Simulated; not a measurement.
# C4H6BrF at 2 levels of theory: results, times and hardware

C4H6BrF (SMILES FCC1CC1Br) has 12 atoms, and is taken here as neutral and with spin multiplicity 1. A run at the r²SCAN-D4/def2-SVP level (132 basis functions) took 1.6 s, on 4 threads of an Intel Xeon Platinum 8259CL (Cascade Lake). Every run below took under ten seconds.

Neighbour distances: C–Br 1.93 Å, C–F 1.37 Å, C–C 1.49 to 1.51 Å, C–H 1.08 to 1.10 Å. Single points, computed with an electronic-structure code. Hardware for each run: 4 threads of an Intel Xeon Platinum 8259CL (Cascade Lake).
- r²SCAN-D4 (def2-SVP, 132 functions; no search from other starts): 1.6 s; energy −2829.34625 hartree
- HF (STO-3G, 49 functions): 0.26 s; energy −2795.78231 hartree

No ratio is drawn from the two times, since the runs differ in settings.

The r²SCAN-D4/def2-SVP run was launched with `dft run input.yaml --threads 4 --pin off --max-ram 7830MiB --events-out events.jsonl --progress --plain --runs-dir runs`.

Times are wall-clock times, each measured once on a shared host, where other jobs can slow it. The times of the program are those of a development build of December 2026. Unless noted, its times include a search for a lower state from other starts. Results belong to these settings; their convergence is not shown here.
